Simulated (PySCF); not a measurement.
The cost of calculations on C4H9FS

C4H9FS (SMILES FCCCCS) has 15 atoms, and is taken here as neutral and with spin multiplicity 1. A run at the B3LYP/def2-SVP level (133 basis functions) finished in 6.1 s in PySCF, on 1 thread of an Arm Neoverse V1. Every run below took under a minute.

Neighbour distances include: C–S 1.83 Å, C–F 1.38 Å, C–C 1.52 to 1.53 Å, S–H 1.33 Å. NMR calculation, computed with PySCF 2.14.0 (with in-house routines). Settings: pcSseg-1 (154 functions); density fitting; continuum solvent, chloroform. B97-2 took 14 s on 1 thread of an Arm Neoverse V1. Result: mean C shielding 136.6 ppm, mean H shielding 29.14 ppm, HOMO–LUMO gap 7.38 eV.

The geometry is the same as above. Single point, computed with PySCF 2.14.0 (with in-house routines). Settings: def2-SVP (133 functions); density fitting; continuum solvent, chloroform. B3LYP took 6.1 s on 1 thread of an Arm Neoverse V1. Result: energy −655.57659 hartree, HOMO–LUMO gap 7.31 eV, dipole 3.04 D.

Each time is the wall time of a single run on a host shared with other jobs, which makes it rough. Results belong to these settings; their convergence is not shown here.
